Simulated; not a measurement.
# The cost of calculations on C10H9N

C10H9N (SMILES Cc1cccc2cccnc12) has 20 atoms, and is taken here as neutral and with spin multiplicity 1. A run at the CCSD(T)/def2-TZVPP level (467 basis functions) needed 44 s, on one NVIDIA H100 GPU and 4 threads of an AMD EPYC 7R13 (Zen 3). Every run below took under a minute.

Neighbour distances: C–N 1.31 to 1.35 Å, C–C 1.37 to 1.49 Å, C–H 1.08 to 1.09 Å. Single points, run with an electronic-structure code. Each one ran with one NVIDIA H100 GPU and 4 threads of an AMD EPYC 7R13 (Zen 3).

| Method | Basis | Energy (hartree) | Correlation energy (hartree) | HOMO–LUMO gap (eV) | Dipole (D) | Wall time | Notes |
| --- | --- | --- | --- | --- | --- | --- | --- |
| BLYP-D4 | def2-TZVPP (467 functions) | −441.27443 | – | 3.36 | – | 4.1 s |  |
| revPBE-D4 | def2-TZVPP (467 functions) | −441.35757 | – | 3.39 | – | 4.1 s |  |
| B97M-V | def2-TZVPP (467 functions) | −441.42983 | – | 3.67 | – | 7.0 s |  |
| r²SCAN-D4 | def2-TZVPP (467 functions) | −441.15937 | – | 3.62 | 1.48 | 4.8 s | also forces |
| HSE06-D4 | def2-TZVPP (467 functions) | −440.87379 | – | 4.33 | – | 4.3 s |  |
| PBE0-D4 | def2-TZVPP (467 functions) | −440.89962 | – | 5.08 | – | 3.9 s |  |
| ωB97X-V | def2-TZVPP (467 functions) | −441.27702 | – | 9.07 | – | 4.5 s |  |
| B2PLYP | def2-TZVPP (467 functions) | −441.02235 | – | – | – | 7.0 s | 11 frozen orbitals |
| MP2 | def2-QZVPP (897 functions) | −440.44376 | −1.88638 | – | – | 13 s | 11 frozen orbitals |
| RPA@PBE | def2-TZVPP (467 functions) | −441.22816 | −2.78447 | – | – | 6.0 s | 11 frozen orbitals |
| CCSD(T) | def2-TZVPP (467 functions) | −440.43942 | −1.90002 | – | – | 44 s | 11 frozen orbitals |

No ratio to BLYP-D4/def2-TZVPP is drawn for the higher levels, because of different settings or a GPU on a shared host.

The CCSD(T)/def2-TZVPP run was launched with `dft run in.yaml --threads 4 --pin off --events-out ev --progress --plain --max-ram 46080MiB --backend cuda --devices 0, --max-vram 37GiB`.

Each time is the wall time of a single run on a host shared with other jobs, which makes it rough. Other jobs may have used the GPU too. The program was a development build of December 2026, and later builds may differ in speed. Unless noted, its times include a search for a lower state from other starts. Results belong to these settings; their convergence is not shown here.
